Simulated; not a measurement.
# The cost of calculations on Si3H4O

Si3H4O (SMILES [SiH+]=[Si]O[SiH3]) has 8 atoms, and is taken here with a charge of +1 and with spin multiplicity 2. A run at the r²SCAN-D4/def2-SVP level (88 basis functions) needed 3.9 s, on 2 threads of an Intel Xeon Platinum 8259CL (Cascade Lake). Every run below took under ten seconds.

Neighbour distances: Si–Si 2.27 Å, Si–O 1.59 to 1.68 Å, Si–H 1.45 to 1.50 Å. Single points, computed with an electronic-structure code. Settings: unrestricted. Each run used 2 threads of an Intel Xeon Platinum 8259CL (Cascade Lake).

| Method | Basis | Energy (hartree) | Wall time | Notes |
| --- | --- | --- | --- | --- |
| r²SCAN-D4 | def2-SVP (88 functions) | −945.30766 | 3.9 s | no search from other starts |
| HF | STO-3G (36 functions) | −932.75797 | 1.8 s |  |

No cost ratio is given, since the runs differ in settings. ⟨S²⟩ of the unrestricted determinant reaches 0.93, against 0.75 for a pure spin state.

The r²SCAN-D4/def2-SVP run was launched with `dft run input.yaml --threads 2 --pin off --max-ram 4350MiB --events-out events.jsonl --progress --plain --runs-dir runs`.

Each time is the wall time of a single run on a shared host, where other jobs can slow it. The program was a development build of December 2026, and later builds may differ in speed. Unless noted, its times include a search for a lower state from other starts. Results belong to these settings; their convergence is not shown here.
